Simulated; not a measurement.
# The cost of calculations on C10H4Cl3F17Si

C10H4Cl3F17Si has 35 atoms, and is taken here with a charge of +1 and with spin multiplicity 2. A run at the PBE0-D4/def2-TZVP level (1009 basis functions) took 26 s, on one NVIDIA H100 GPU and 2 threads of an AMD EPYC 7R13 (Zen 3). Every run below took under a minute.

Neighbour distances include: Si–Cl 2.06 to 2.07 Å, Si–C 1.88 Å, C–F 1.34 to 1.37 Å, C–C 1.52 to 1.57 Å. Single points, computed with an electronic-structure code. Settings: def2-TZVP (1009 functions); unrestricted; no search from other starts; density fitting. Each one ran with one NVIDIA H100 GPU and 2 threads of an AMD EPYC 7R13 (Zen 3).
- PBE-D4 (started from an earlier run): 13 s; energy −3748.93940 hartree
- B97M-V (started from an earlier run): 28 s; energy −3750.62332 hartree
- PBE0-D4: 26 s; energy −3749.03278 hartree

No ratio to PBE-D4 is drawn for B97M-V or PBE0-D4, because of different settings or a start from an earlier run.

The PBE0-D4 run was launched with `dft run in.yaml --threads 2 --pin off --events-out ev --progress --plain --max-ram 22528MiB --backend cuda --devices 0, --max-vram 18GiB`.

Times are wall-clock times, each measured once on a host shared with other jobs, which makes it rough. Other jobs may have used the GPU too. The times of the program are those of a development build of December 2026. Results belong to these settings; their convergence is not shown here.
